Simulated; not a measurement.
# What PBE and PBE0 cost for C2H6Li2O2

C2H6Li2O2 has 12 atoms, and is taken here with a charge of +1 and with spin multiplicity 2. A run at the PBE0-D4/def2-TZVP level (188 basis functions) took 3.5 s, on 4 threads of an Arm Neoverse V1, building on an earlier run. Every run below took under ten seconds.

Neighbour distances: C–O 1.38 Å, Li–O 1.77 to 1.78 Å, Li–Li 2.26 Å, C–H 1.11 to 1.12 Å. Single points, computed with an electronic-structure code. Settings: def2-TZVP (188 functions); unrestricted; no search from other starts; started from an earlier run. Each one ran with 4 threads of an Arm Neoverse V1.

| Method | Energy (hartree) | Wall time |
| --- | --- | --- |
| PBE-D4 | −244.93660 | 3.0 s |
| r²SCAN-D4 | −245.11130 | 7.0 s |
| PBE0-D4 | −244.93816 | 3.5 s |

No ratio to PBE-D4 is drawn for r²SCAN-D4 or PBE0-D4, because of a start from an earlier run.

The PBE0-D4 run was launched with `dft run in.yaml --threads 4 --pin off --events-out ev --progress --plain --max-ram 3916MiB`.

Each time is the wall time of a single run on a host shared with other jobs, which makes it rough. The program was a development build of December 2026, and later builds may differ in speed. Results belong to these settings; their convergence is not shown here.
